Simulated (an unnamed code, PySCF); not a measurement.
# The cost of calculations on C3H7P

C3H7P (SMILES CC1CP1) has 11 atoms, and is taken here as neutral and with spin multiplicity 1. A run at the MP2/def2-TZVPP level (233 basis functions) finished in 4.2 s in the unnamed code, on 2 threads of an Intel Xeon at 2.7 GHz.

Neighbour distances: C–P 1.87 Å, C–C 1.49 to 1.51 Å, P–H 1.43 Å, C–H 1.09 to 1.10 Å. Single points, computed with the unnamed code. Each run used 2 threads of an Intel Xeon at 2.7 GHz.

| Method | Basis | Energy (hartree) | Correlation energy (hartree) | Wall time | Notes |
| --- | --- | --- | --- | --- | --- |
| MP2 | def2-TZVPP (233 functions) | −459.11221 | −0.67455 | 4.2 s | 8 frozen orbitals |
| CCSD(T) | def2-SVP (95 functions) | −458.81166 | −0.61999 | 3.6 s | 8 frozen orbitals |

No ratio is drawn from the two times, since the runs differ in settings.

Neighbour distances: C–P 1.87 Å, C–C 1.49 to 1.51 Å, P–H 1.43 Å, C–H 1.09 to 1.10 Å. NMR calculation, computed with PySCF 2.14.0 (with in-house routines). Settings: pcSseg-2 (249 functions); density fitting; WP04. Result: mean C shielding 152.2 ppm, mean H shielding 30.70 ppm, HOMO–LUMO gap 6.76 eV.

Another geometry was used too. Neighbour distances: C–P 1.85 to 1.86 Å, C–C 1.50 to 1.51 Å, P–H 1.40 Å, C–H 1.08 to 1.09 Å. Single point, computed with the unnamed code. Settings: def2-SVP (95 functions); no search from other starts. r²SCAN-D4 took 1.8 s on 2 threads of an Intel Xeon at 2.7 GHz. Result: energy −459.56184 hartree.

The MP2/def2-TZVPP run was launched with `dft run input.yaml --threads 2 --pin off --max-ram 4350MiB --events-out events.jsonl --progress --plain --runs-dir runs`.

Times are wall-clock times, each measured once on a host shared with other jobs, which makes it rough. The unnamed code was a development build of December 2026, and later builds may differ in speed. Unless noted, its times include a search for a lower state from other starts. Results belong to these settings; their convergence is not shown here.
